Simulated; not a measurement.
# Al2B2 at 4 levels of theory: results, times and hardware

Al2B2 has 4 atoms, and is taken here with a charge of −1 and with spin multiplicity 2. A run at the CCSD(T)/def2-TZVPD level (160 basis functions) finished in 46 s, on 2 threads of an Arm Neoverse V2, building on an earlier run. Every run below took under a minute.

Neighbour distances: Al–B 2.17 Å, B–B 1.48 Å. Single points, computed with an electronic-structure code. Settings: def2-TZVPD (160 functions); unrestricted; no search from other starts; started from an earlier run. Each one ran with 2 threads of an Arm Neoverse V2.

| Method | Energy (hartree) | Correlation energy (hartree) | Wall time | Notes |
| --- | --- | --- | --- | --- |
| PBE-D4 | −534.14928 | – | 3.7 s |  |
| r²SCAN-D4 | −534.39887 | – | 18 s |  |
| PBE0-D4 | −534.19194 | – | 9.5 s |  |
| CCSD(T) | −533.47285 | −0.37922 | 46 s | 12 frozen orbitals |

No ratio to PBE-D4 is drawn for r²SCAN-D4, PBE0-D4 or CCSD(T), because of different settings or a start from an earlier run. The highest filled level lies above zero in at least one run, where the extra charge is then held only by the finite basis. ⟨S²⟩ of the unrestricted determinant reaches 1.36, against 0.75 for a pure spin state. The T1 diagnostic reaches 0.090, so coupled cluster is less dependable here than usual.

The CCSD(T) run was launched with `dft run in.yaml --threads 2 --pin off --events-out ev --progress --plain --max-ram 4352MiB`.

Each time is the wall time of a single run on a host shared with other jobs, which makes it rough. The times of the program are those of a development build of December 2026. Results belong to these settings; their convergence is not shown here.
